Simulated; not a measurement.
# How long does HSE06 take for Hf32AsO63?

The system is a supercell of composition Hf32AsO63. A run at the HSE06 level (96 atoms, 1×1×1 shifted k mesh) needed 1.8 min, on one NVIDIA GB200 GPU and 8 threads of an Arm Neoverse V2.

Cell: 96 atoms, edges of 10.192, 10.353 and 10.541 Å, angles of 90°, 99.6° and 90°, 11.42 Å³ per atom. Single point with forces, populations and analysis of states, computed with an electronic-structure code. Settings: plane waves to 420 eV with PAW; a 1×1×1 shifted k mesh; spin-polarised; symmetry off. HSE06 took 1.8 min on one NVIDIA GB200 GPU and 8 threads of an Arm Neoverse V2. Result: gap 1.87 eV, largest force 0.221 eV/Å, net moment 1.00 μB.

Starting cell: 96 atoms, edges of 10.192, 10.353 and 10.541 Å, angles of 90°, 99.6° and 90°, 11.42 Å³ per atom. Its atoms' positions may differ from those above. Relaxation of the atoms, computed with an electronic-structure code. Further output: populations. Settings: plane waves to 420 eV with PAW; a 1×1×1 shifted k mesh; spin-polarised; symmetry off. PBEsol took 18 s on one NVIDIA GB200 GPU and 8 threads of an Arm Neoverse V2. Result: gap 0.63 eV, net moment 1.00 μB.

The HSE06 run was launched with `dft run in.yaml --threads 8 --pin off --max-ram 118750MiB --runs-dir r --events-out ev --progress --plain --backend cuda --devices 0, --max-vram 170GiB`.

Times are wall-clock times, each measured once on a host shared with other jobs, which makes it rough. Other jobs may have used the GPU too. The times of the program are those of a development build of December 2026. With spin, its times can include a search for a lower state. Gaps lie between the cell's highest filled and lowest empty level on the k mesh. The results hold for the settings shown, and need not be converged.
